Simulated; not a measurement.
Hf7HO16: results and run times by method

The system is a supercell of composition Hf7HO16 with a charge of −2 per cell. A run at the HSE06 level (24 atoms, 1×1×1 shifted k mesh) needed 98 s, on 8 threads of an Arm Neoverse V2, building on an earlier run. Every run below took under five minutes.

Cell: 24 atoms, edges of 7.471, 6.784 and 7.336 Å, angles of 63.8°, 65.7° and 61.7°, 11.83 Å³ per atom. Single points with forces, run with an electronic-structure code. Settings: a 1×1×1 shifted k mesh; spin-polarised; total moment held. Each run used 8 threads of an Arm Neoverse V2.

Method  Basis                         Gap (eV)  Largest force (eV/Å)  Net moment (μB)  Wall time  Notes
PBE     PAW (an earlier set), 550 eV  0.15      0.026                 1.00             8.3 s
r²SCAN  PAW (an earlier set), 500 eV  0.26      0.425                 1.00             12 s
HSE06   PAW (an earlier set), 420 eV  1.12      1.604                 1.00             98 s       started from an earlier run; also populations, field gradients and analysis of states

No ratio to PBE is drawn for r²SCAN or HSE06, since the runs differ in settings. At one k point in this cell, the results of HSE06 may be off.

The HSE06 run was launched with:
    dft run input.yaml --threads 8 --pin off --max-ram 18841MiB --backend cpu --events-out ev --progress --plain --runs-dir out

Each time is the wall time of a single run on a shared host, where other jobs can slow it. The program was a development build of December 2026, and later builds may differ in speed. With spin, its times can include a search for a lower state. Gaps lie between the cell's highest filled and lowest empty level on the k mesh. The 1×1×1 mesh is coarse, and a denser one would cost more. Results belong to these settings; their convergence is not shown here.
